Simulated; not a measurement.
# The cost of calculations on CH3Cl3HfS

CH3Cl3HfS has 9 atoms, and is taken here as neutral and with spin multiplicity 1. A run at the RPA@PBE/def2-TZVPP level (297 basis functions) needed 13 s, on 4 threads of an Arm Neoverse V1.

Neighbour distances include: Hf–Cl 2.32 to 2.34 Å, Hf–S 2.39 Å, Hf–C 3.00 Å, C–S 1.83 Å. Single points, computed with an electronic-structure code. Hardware for each run: 4 threads of an Arm Neoverse V1.

| Method | Basis | Energy (hartree) | Correlation energy (hartree) | HOMO–LUMO gap (eV) | Dipole (D) | Wall time | Notes |
| --- | --- | --- | --- | --- | --- | --- | --- |
| LDA | def2-TZVPP (297 functions) | −1860.77894 | – | 3.57 | – | 2.8 s | core potential |
| BLYP-D4 | def2-TZVPP (297 functions) | −1867.05888 | – | 3.66 | – | 5.0 s | core potential |
| B97M-V | def2-TZVPP (297 functions) | −1866.65405 | – | – | – | 23 s | core potential |
| r²SCAN-D4 | def2-TZVPP (297 functions) | −1866.98595 | – | 4.12 | 2.03 | 13 s | core potential; also forces |
| HF | x2c-TZVPPall (338 functions) | −16896.48535 | – | – | 1.97 | 76 s | also forces |
| HSE06-D4 | def2-TZVPP (297 functions) | −1866.41700 | – | 4.91 | – | 11 s | core potential |
| PBE0-D4 | def2-TZVPP (297 functions) | −1866.45134 | – | 5.69 | – | 9.5 s | core potential |
| ωB97X-V | def2-TZVPP (297 functions) | −1866.79355 | – | 10.13 | – | 21 s | core potential |
| B2PLYP | def2-TZVPP (297 functions) | −1866.44027 | – | – | – | 15 s | 21 frozen orbitals; core potential |
| MP2 | def2-TZVPP (297 functions) | −1864.73810 | −1.23749 | – | – | 8.5 s | 21 frozen orbitals; core potential |
| RPA@PBE | def2-TZVPP (297 functions) | −1865.39535 | −1.98274 | – | – | 13 s | 21 frozen orbitals; core potential |
| CCSD(T) | def2-SVP (133 functions) | −1863.80235 | −0.97402 | – | – | 25 s | 21 frozen orbitals; core potential |

With matching settings and hardware, B2PLYP/def2-TZVPP took about 5.3 times as long as LDA/def2-TZVPP, MP2/def2-TZVPP about 3.1 times and RPA@PBE/def2-TZVPP about 4.7 times. No ratio to LDA/def2-TZVPP is drawn for r²SCAN-D4/def2-TZVPP or CCSD(T)/def2-SVP, since the runs differ in settings.

The RPA@PBE/def2-TZVPP run was launched with `dft run in.yaml --threads 4 --pin off --events-out ev --progress --plain --max-ram 11315MiB`.

Each time is the wall time of a single run on a shared host, where other jobs can slow it. The times of the program are those of a development build of December 2026. Unless noted, its times include a search for a lower state from other starts. The results hold for the settings shown, and need not be converged.
